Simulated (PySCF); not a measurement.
# C5H8OS2 at 2 levels of theory: results, times and hardware

C5H8OS2 (SMILES CS(=O)C1=CCCS1) has 16 atoms, and is taken here as neutral and with spin multiplicity 1. A TDDFT calculation at the PBE0/def2-SVPD level (241 basis functions) needed 46 s in PySCF, on 1 thread of an Arm Neoverse V1. Every run below took under a minute.

Neighbour distances: S–O 1.46 Å, C–S 1.76 to 1.85 Å, C–C 1.33 to 1.53 Å, C–H 1.08 to 1.09 Å. TDDFT calculations with polarisability, run with PySCF 2.14.0 (with in-house routines). Settings: def2-SVPD (241 functions); density fitting.

| Method | Lowest singlet excitation (eV) | HOMO–LUMO gap (eV) | Wall time | Hardware | Notes |
| --- | --- | --- | --- | --- | --- |
| PBE0 | 4.71 | 5.80 | 46 s | 1 thread, Arm Neoverse V1 | 6 singlets and 2 triplets |
| ωB97X-D | 4.88 | 9.36 | 40 s | 1 thread, Arm Neoverse V2 | 6 singlets; Tamm–Dancoff |

No cost ratio is given, since the runs differ in hardware and settings.

Times are wall-clock times, each measured once on a shared host, where other jobs can slow it. Results belong to these settings; their convergence is not shown here.
